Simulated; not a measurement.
# What PBE and r²SCAN cost for CaPb

The system is a crystal of composition CaPb. A run at the r²SCAN level (4 atoms, 10×12×8 k mesh) took 4.4 min, on 1 thread of an Intel Xeon Platinum 8488C (Sapphire Rapids). Every run below took under five minutes.

Cell: 4 atoms, space group P2_1/m, edges of 5.368, 3.946 and 6.588 Å, angles of 90°, 110.9° and 90°, 32.59 Å³ per atom. Single points with forces and stress, computed with an electronic-structure code. Settings: no spin polarisation. Hardware for each run: 1 thread of an Intel Xeon Platinum 8488C (Sapphire Rapids).

| Method | Basis | k mesh | Gap (eV) | Pressure (GPa) | Largest force (eV/Å) | Wall time | Notes |
| --- | --- | --- | --- | --- | --- | --- | --- |
| PBE | PAW, 420 eV | 4×4×4 | none | −0.1 | 0.026 | 5.2 s |  |
| r²SCAN | PAW, 500 eV | 10×12×8 | none | −0.9 | 0.100 | 4.4 min | also bands on a path, DOS, Bader charges and populations |

No cost ratio is given, since the runs differ in settings.

The r²SCAN run was launched with `dft run input.yaml --threads 1 --pin off --max-ram 3072MiB --backend cpu --events-out ev --progress --plain --runs-dir out`.

Times are wall-clock times, each measured once on a host shared with other jobs, which makes it rough. The times of the program are those of a development build of December 2026. The results hold for the settings shown, and need not be converged.
